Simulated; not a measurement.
# GeP2H at 12 levels of theory: results, times and hardware

GeP2H has 4 atoms, and is taken here as neutral and with spin multiplicity 6, which need not be its ground state. A run at the CCSDT(Q)/cc-pVDZ level (68 basis functions) finished in 1.9 min, on 1 thread of an Arm Neoverse V2. Every run below took under five minutes.

Neighbour distances: Ge–P 2.25 Å, P–P 2.07 Å, P–H 1.42 Å. Single points, run with an electronic-structure code. Settings: cc-pVDZ (68 functions); unrestricted. Each run used 1 thread of an Arm Neoverse V2.

| Method | Energy (hartree) | Correlation energy (hartree) | Dipole (D) | Wall time | Notes |
| --- | --- | --- | --- | --- | --- |
| LDA | −2754.37571 | – | – | 10 s |  |
| PBE | −2759.44924 | – | – | 19 s |  |
| B97M-V | −2759.50561 | – | – | 87 s |  |
| r²SCAN | −2760.01924 | – | 3.33 | 37 s | also forces |
| HF | −2757.26089 | – | – | 6.5 s |  |
| B3LYP | −2760.15337 | – | – | 14 s |  |
| PBE0 | −2759.56335 | – | 3.39 | 19 s | also forces |
| ωB97M-V | −2759.91365 | – | 3.64 | 62 s | also forces |
| B2PLYP | −2759.39042 | – | – | 6.5 s | 24 frozen orbitals |
| RPA@PBE | −2757.67035 | −0.45566 | – | 29 s | 24 frozen orbitals |
| CCSD(T) | −2776.11885 | −0.28137 | – | 37 s | 24 frozen orbitals; scalar-relativistic |
| CCSDT(Q) | −2757.54458 | −0.28368 | – | 1.9 min | 24 frozen orbitals |

No ratio to PBE is drawn for the higher levels, because of different settings or searches for a lower state.

The CCSDT(Q) run was launched with `dft run in.yaml --threads 1 --pin off --events-out ev --progress --plain --max-ram 2393MiB`.

Each time is the wall time of a single run on a shared host, where other jobs can slow it. The program was a development build of December 2026, and later builds may differ in speed. Unless noted, its times include a search for a lower state from other starts. Results belong to these settings; their convergence is not shown here.
